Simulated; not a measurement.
# What HF and r²SCAN cost for C3H6GaNS

C3H6GaNS has 12 atoms, and is taken here as neutral and with spin multiplicity 1. A run at the r²SCAN-D4/def2-SVP level (136 basis functions) took 2.2 s, on 2 threads of an Intel Xeon Platinum 8375C (Ice Lake). Every run below took under ten seconds.

Neighbour distances include: Ga–C 2.05 to 2.21 Å, C–S 1.83 Å, C–N 1.16 Å, C–C 1.42 Å. Single points, run with an electronic-structure code. Hardware for each run: 2 threads of an Intel Xeon Platinum 8375C (Ice Lake).
- r²SCAN-D4 (def2-SVP, 136 functions; no search from other starts): 2.2 s; energy −2495.05151 hartree, HOMO–LUMO gap 4.02 eV
- HF (STO-3G, 53 functions): 0.52 s; energy −2463.43552 hartree

No cost ratio is given, since the runs differ in settings.

The r²SCAN-D4/def2-SVP run was launched with `dft run input.yaml --threads 2 --pin off --max-ram 5220MiB --events-out events.jsonl --progress --plain --runs-dir runs`.

Times are wall-clock times, each measured once on a host shared with other jobs, which makes it rough. The program was a development build of December 2026, and later builds may differ in speed. Unless noted, its times include a search for a lower state from other starts. The results hold for the settings shown, and need not be converged.
